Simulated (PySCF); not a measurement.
# C3H8BNO at 2 levels of theory: results, times and hardware

C3H8BNO (SMILES [BH3-][O+](C)CC#N) has 14 atoms, and is taken here as neutral and with spin multiplicity 1. A TDDFT calculation at the PBE0/def2-SVPD level (187 basis functions) finished in 30 s in PySCF, on 1 thread of an Intel Xeon Platinum 8259CL (Cascade Lake). Every run below took under a minute.

Neighbour distances include: C–O 1.42 Å, B–O 1.66 Å, C–N 1.14 Å, C–C 1.45 Å. TDDFT calculations with polarisability, computed with PySCF 2.14.0 (with in-house routines). Settings: density fitting. Hardware for each run: 1 thread of an Intel Xeon Platinum 8259CL (Cascade Lake).
- PBE0 (def2-SVPD, 187 functions; 6 singlets and 2 triplets): 30 s; lowest singlet excitation 6.51 eV, HOMO–LUMO gap 7.64 eV
- X3LYP (pcseg-1, 124 functions; 3 singlets; Tamm–Dancoff): 17 s; lowest singlet excitation 6.42 eV, HOMO–LUMO gap 7.39 eV

No ratio is drawn from the two times, since the runs differ in settings.

Times are wall-clock times, each measured once on a host shared with other jobs, which makes it rough. Results belong to these settings; their convergence is not shown here.
